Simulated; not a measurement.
# What PBE and r²SCAN cost for Hf31AlO64

The system is a supercell of composition Hf31AlO64 with a charge of +1 per cell. A run at the r²SCAN level (96 atoms, 1×1×1 k mesh) took 12 s, on one NVIDIA H100 GPU and 4 threads of an AMD EPYC 7R13 (Zen 3). Every run below took under a minute.

Cell: 96 atoms, edges of 10.589, 11.438 and 10.203 Å, angles of 90°, 90° and 62.4°, 11.41 Å³ per atom. Single points with forces, computed with an electronic-structure code. Settings: no spin polarisation. Each one ran with one NVIDIA H100 GPU and 4 threads of an AMD EPYC 7R13 (Zen 3).

| Method | Basis | k mesh | Gap (eV) | Largest force (eV/Å) | Wall time | Notes |
| --- | --- | --- | --- | --- | --- | --- |
| PBE | PAW (an earlier set), 420 eV | 2×2×2 shifted | none | 0.093 | 15 s | started from an earlier run; also populations and analysis of states |
| r²SCAN | PAW (an earlier set), 500 eV | 1×1×1 | 0.04 | 0.145 | 12 s |  |

No ratio is drawn from the two times, since the runs differ in settings.

Times are wall-clock times, each measured once on a host shared with other jobs, which makes it rough. Other jobs may have used the GPU too. The times of the program are those of a development build of December 2026. Gaps lie between the cell's highest filled and lowest empty level on the k mesh. Results belong to these settings; their convergence is not shown here.
